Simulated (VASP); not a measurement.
# BeSe2 at 2 levels of theory: results, times and hardware

The system is a crystal of composition BeSe2. A run at the r²SCAN level (12 atoms, 6×6×6 k mesh) finished in 11 min in VASP, with 1 MPI rank on an AMD EPYC (Zen 5).

Cell: 12 atoms, space group Pa-3, edges of 5.940 Å, angles of 90°, 17.46 Å³ per atom. Single points with forces and stress, run with VASP 6.6.1. Settings: a 6×6×6 k mesh; no spin polarisation.

| Method | Basis | Gap (eV) | Pressure (GPa) | Largest force (eV/Å) | Wall time | Hardware |
| --- | --- | --- | --- | --- | --- | --- |
| PBE | PAW (Be, Se), 520 eV | 0.75 | 0.1 | 0.021 | 2.1 min | 1 MPI rank, AMD EPYC 7R13 (Zen 3) |
| r²SCAN | PAW (Be, Se), 660 eV | 0.98 | −0.7 | 0.309 | 11 min | 1 MPI rank, AMD EPYC (Zen 5) |

No cost ratio is given, since the runs differ in hardware and settings. The time of r²SCAN includes a first step with PBE, which took 3.0 min.

Each step of the r²SCAN run was launched with `mpirun -np 1 vasp_std > vasp.out`.

Each time is the wall time of a single run on a host shared with other jobs, which makes it rough. Gaps are read on the k mesh, which can miss the band edges. Results belong to these settings; their convergence is not shown here.
